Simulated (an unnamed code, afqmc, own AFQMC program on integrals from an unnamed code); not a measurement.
# How long does full CI take for AlH2O?

AlH2O has 4 atoms, and is taken here with a charge of +1 and with spin multiplicity 3, which need not be its ground state. A run at the full CI/6-31G level (26 basis functions) needed 44 s in the unnamed code, on one NVIDIA H100 GPU and 2 threads of an AMD EPYC 7R13 (Zen 3).

Neighbour distances: Al–O 1.75 Å, Al–H 1.78 Å. Single points, computed with the unnamed code.

| Method | Basis | Energy (hartree) | Correlation energy (hartree) | Wall time | Hardware | Notes |
| --- | --- | --- | --- | --- | --- | --- |
| PBE | 6-31G (26 functions) | −318.07580 | – | 2.4 s | 1 thread, AMD EPYC 7R13 (Zen 3) | unrestricted |
| r²SCAN | 6-31G (26 functions) | −318.22164 | – | 2.9 s | 1 thread, AMD EPYC 7R13 (Zen 3) | unrestricted |
| HF | 6-31G (26 functions) | −317.40704 | – | 0.74 s | 1 thread, AMD EPYC 7R13 (Zen 3) | unrestricted |
| B3LYP | 6-31G (26 functions) | −318.30699 | – | 1.2 s | 1 thread, AMD EPYC 7R13 (Zen 3) | unrestricted |
| PBE0 | 6-31G (26 functions) | −318.08453 | – | 1.2 s | 1 thread, AMD EPYC 7R13 (Zen 3) | unrestricted |
| ωB97M-V | 6-31G (26 functions) | −318.23442 | – | 4.9 s | 1 thread, AMD EPYC 7R13 (Zen 3) | unrestricted |
| B2PLYP | 6-31G (26 functions) | −318.06710 | – | 1.6 s | 1 thread, AMD EPYC 7R13 (Zen 3) | 6 frozen orbitals; unrestricted |
| MP2 | cc-pVDZ (42 functions) | −317.65902 | −0.18748 | 1.9 s | 1 thread, Arm Neoverse V2 | no frozen orbitals; unrestricted |
| RPA@PBE | 6-31G (26 functions) | −317.64535 | −0.28933 | 3.5 s | 1 thread, AMD EPYC 7R13 (Zen 3) | 6 frozen orbitals; unrestricted |
| CCSD(T) | 6-31G (26 functions) | −317.56230 | −0.15559 | 2.0 s | 1 thread, AMD EPYC 7R13 (Zen 3) | 6 frozen orbitals; unrestricted |
| CCSDT(Q) | 6-31G (26 functions) | −317.56528 | −0.15855 | 6.5 s | 1 thread, AMD EPYC 7R13 (Zen 3) | 6 frozen orbitals; unrestricted |
| CCSDTQ | 6-31G (26 functions) | −317.56525 | −0.15852 | 53 s | 1 × NVIDIA H100 + 2 threads, AMD EPYC 7R13 (Zen 3) | 6 frozen orbitals; unrestricted |
| full CI | 6-31G (26 functions) | −317.56525 | – | 44 s | 1 × NVIDIA H100 + 2 threads, AMD EPYC 7R13 (Zen 3) | 6 frozen orbitals; restricted open-shell |

No ratio to PBE/6-31G is drawn for the higher levels, because of different hardware or settings or searches for a lower state. ⟨S²⟩ of the unrestricted determinant reaches 2.29, against 2.00 for a pure spin state. CCSDTQ/6-31G lies 2.95 millihartree below CCSD(T)/6-31G. The T1 diagnostic reaches 0.057, so coupled cluster is less dependable here than usual.

The geometry is the same as above. Single points, computed with afqmc (an in-house AFQMC program). Settings: cc-pVDZ (42 functions); unrestricted; 10 correlated electrons; integrals made beforehand.

| Method | Energy (hartree) | Hardware | Notes |
| --- | --- | --- | --- |
| AFQMC/CISD | −317.70884 | 1 thread, Arm Neoverse V2 | phaseless, with the CISD trial state; statistical error 0.73 millihartree |
| AFQMC/CISD | −317.70876 | 1 × NVIDIA H100 + 2 threads, AMD EPYC 7R13 (Zen 3) | phaseless, with the CISD trial state; statistical error 0.18 millihartree |

The full CI/6-31G run was launched with `dft run in.yaml --threads 2 --pin off --events-out ev --progress --plain --max-ram 24576MiB --backend cuda --devices 0, --max-vram 18GiB`.

Each time is the wall time of a single run on a host shared with other jobs, which makes it rough. Other jobs may have used the GPU too. The unnamed code was a development build of December 2026, and later builds may differ in speed. Unless noted, its times include a search for a lower state from other starts. Results belong to these settings; their convergence is not shown here.
